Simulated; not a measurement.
# C5H5NO2: results and run times by method

C5H5NO2 (SMILES Nc1ccoc1C=O) has 13 atoms, and is taken here as neutral and with spin multiplicity 1. A run at the CCSD(T)/def2-SVP level (137 basis functions) finished in 1.7 min, on 2 threads of an AMD EPYC (Zen 3).

Neighbour distances include: C–O 1.24 to 1.39 Å, C–N 1.35 Å, C–C 1.38 to 1.44 Å, N–H 1.02 to 1.03 Å. Single points, computed with an electronic-structure code. Each one ran with 2 threads of an AMD EPYC (Zen 3).

| Method | Basis | Energy (hartree) | Correlation energy (hartree) | Wall time | Notes |
| --- | --- | --- | --- | --- | --- |
| MP2 | def2-TZVPP (318 functions) | −397.99579 | −1.45478 | 39 s | 8 frozen orbitals |
| CCSD(T) | def2-SVP (137 functions) | −397.34377 | −1.25942 | 1.7 min | 8 frozen orbitals |

No cost ratio is given, since the runs differ in settings.

Another geometry was used too. Neighbour distances include: C–O 1.22 to 1.37 Å, C–N 1.35 Å, C–C 1.36 to 1.42 Å, N–H 1.00 to 1.01 Å. Single point, computed with an electronic-structure code. Settings: def2-SVP (137 functions); no search from other starts. r²SCAN-D4 took 6.6 s on 2 threads of an AMD EPYC (Zen 3). Result: energy −398.21302 hartree, HOMO–LUMO gap 3.40 eV.

The CCSD(T)/def2-SVP run was launched with `dft run input.yaml --threads 2 --pin off --max-ram 5220MiB --events-out events.jsonl --progress --plain --runs-dir runs`.

Each time is the wall time of a single run on a host shared with other jobs, which makes it rough. The times of the program are those of a development build of December 2026. Unless noted, its times include a search for a lower state from other starts. The results hold for the settings shown, and need not be converged.
